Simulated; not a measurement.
# Pt2H3: results and run times by method

Pt2H3 has 5 atoms, and is taken here with a charge of −1 and with spin multiplicity 1. A run at the CCSD(T)/def2-TZVPPD level (169 basis functions) took 33 s, on 4 threads of an Arm Neoverse V1, building on an earlier run. Every run below took under a minute.

Neighbour distances: Pt–Pt 2.41 Å, Pt–H 1.59 to 1.86 Å. Single points, run with an electronic-structure code. Settings: no search from other starts; core potential; started from an earlier run. Each one ran with 4 threads of an Arm Neoverse V1.

| Method | Basis | Energy (hartree) | Correlation energy (hartree) | HOMO–LUMO gap (eV) | Wall time | Notes |
| --- | --- | --- | --- | --- | --- | --- |
| PBE-D4 | def2-TZVPD (113 functions) | −240.63956 | – | 0.21 | 1.2 s | also forces |
| B97M-V | def2-TZVPD (113 functions) | −240.50259 | – | 0.53 | 8.0 s |  |
| r²SCAN-D4 | def2-TZVPD (113 functions) | −240.64824 | – | 0.55 | 2.2 s |  |
| PBE0-D4 | def2-TZVPD (113 functions) | −240.51675 | – | 2.34 | 1.5 s |  |
| PBE-QIDH | def2-TZVPD (113 functions) | −240.14565 | – | – | 2.6 s | no frozen orbitals |
| CCSD(T) | def2-TZVPPD (169 functions) | −239.86766 | −1.30601 | – | 33 s | no frozen orbitals |

No ratio to PBE-D4/def2-TZVPD is drawn for the higher levels, since the runs differ in settings. The highest filled level lies above zero in at least one run, where the extra charge is then held only by the finite basis.

The CCSD(T)/def2-TZVPPD run was launched with `dft run in.yaml --threads 4 --pin off --events-out ev --progress --plain --max-ram 3916MiB`.

Each time is the wall time of a single run on a host shared with other jobs, which makes it rough. The program was a development build of December 2026, and later builds may differ in speed. The results hold for the settings shown, and need not be converged.
